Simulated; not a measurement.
# Si32N31O16: results and run times by method

The system is a supercell of composition Si32N31O16. A run at the HSE06 level (79 atoms, 1×1×1 k mesh) finished in 14 s, on one NVIDIA H100 GPU and 4 threads of an AMD EPYC 7R13 (Zen 3). Every run below took under a minute.

Cell: 79 atoms, edges of 10.489, 10.489 and 9.730 Å, angles of 90°, 90° and 63.5°, 12.12 Å³ per atom. Single points with forces, computed with an electronic-structure code. Settings: plane waves to 420 eV with PAW (an earlier set); spin-polarised; total moment held. Hardware for each run: one NVIDIA H100 GPU and 4 threads of an AMD EPYC 7R13 (Zen 3).
- PBEsol (1×1×1 shifted mesh): 3.3 s; gap 0.78 eV, largest force 0.046 eV/Å, net moment 1.00 μB
- HSE06 (1×1×1 mesh): 14 s; gap 1.96 eV, largest force 0.384 eV/Å, net moment 1.00 μB

No cost ratio is given, since the runs differ in settings.

Times are wall-clock times, each measured once on a host shared with other jobs, which makes it rough. Other jobs may have used the GPU too. The times of the program are those of a development build of December 2026. With spin, its times can include a search for a lower state. Gaps lie between the cell's highest filled and lowest empty level on the k mesh. The results hold for the settings shown, and need not be converged.
